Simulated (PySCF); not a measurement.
# C5H7BClNSi: results and run times by method

C5H7BClNSi (SMILES Cc1nbcc([SiH3])c1Cl) has 16 atoms, and is taken here as neutral and with spin multiplicity 1. A run at the PBE0/def2-SVP level (169 basis functions) finished in 11 s in PySCF, on 1 thread of an Intel Xeon 6975P-C (Granite Rapids). Every run below took under a minute.

Neighbour distances include: C–Cl 1.73 Å, Si–C 1.90 Å, C–N 1.33 Å, C–C 1.39 to 1.49 Å. Single point, run with PySCF 2.14.0 (with in-house routines). Settings: def2-SVP (169 functions); density fitting; continuum solvent, tetrahydrofuran. PBE0 took 11 s on 1 thread of an Intel Xeon 6975P-C (Granite Rapids). Result: energy −1022.97257 hartree, HOMO–LUMO gap 4.76 eV, dipole 1.14 D.

The geometry is the same as above. NMR calculation, computed with PySCF 2.14.0 (with in-house routines). Settings: pcSseg-1 (202 functions); density fitting; continuum solvent, tetrahydrofuran. KT3 took 24 s on 1 thread of an Intel Xeon 6975P-C (Granite Rapids). Result: mean C shielding 73.7 ppm, mean H shielding 27.92 ppm, HOMO–LUMO gap 2.81 eV.

Each time is the wall time of a single run on a shared host, where other jobs can slow it. The results hold for the settings shown, and need not be converged.
